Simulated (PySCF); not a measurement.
# What WP04 and B3LYP cost for C10H24F2Si4

C10H24F2Si4 (SMILES C=C[SiH]1CC[SiH2]CC[SiH2]CC[Si](F)(F)CC1) has 40 atoms, and is taken here as neutral and with spin multiplicity 1. A run at the B3LYP/6-31G* level (288 basis functions) took 71 s in PySCF, on 1 thread of an Arm Neoverse V1. Every run below took under five minutes.

Neighbour distances include: Si–F 1.61 Å, Si–C 1.89 to 1.91 Å, C–C 1.32 to 1.54 Å, Si–H 1.46 to 1.48 Å. NMR calculation, computed with PySCF 2.14.0 (with in-house routines). Settings: 6-31G* (288 functions); density fitting. WP04 took 2.6 min on 1 thread of an Arm Neoverse V1. Result: mean C shielding 153.4 ppm, mean H shielding 30.56 ppm, HOMO–LUMO gap 6.39 eV.

The geometry is the same as above. Single point, computed with PySCF 2.14.0 (with in-house routines). Settings: 6-31G* (288 functions); density fitting. B3LYP took 71 s on 1 thread of an Arm Neoverse V1. Result: energy −1753.30059 hartree, HOMO–LUMO gap 6.86 eV, dipole 2.65 D.

Times are wall-clock times, each measured once on a host shared with other jobs, which makes it rough. Results belong to these settings; their convergence is not shown here.
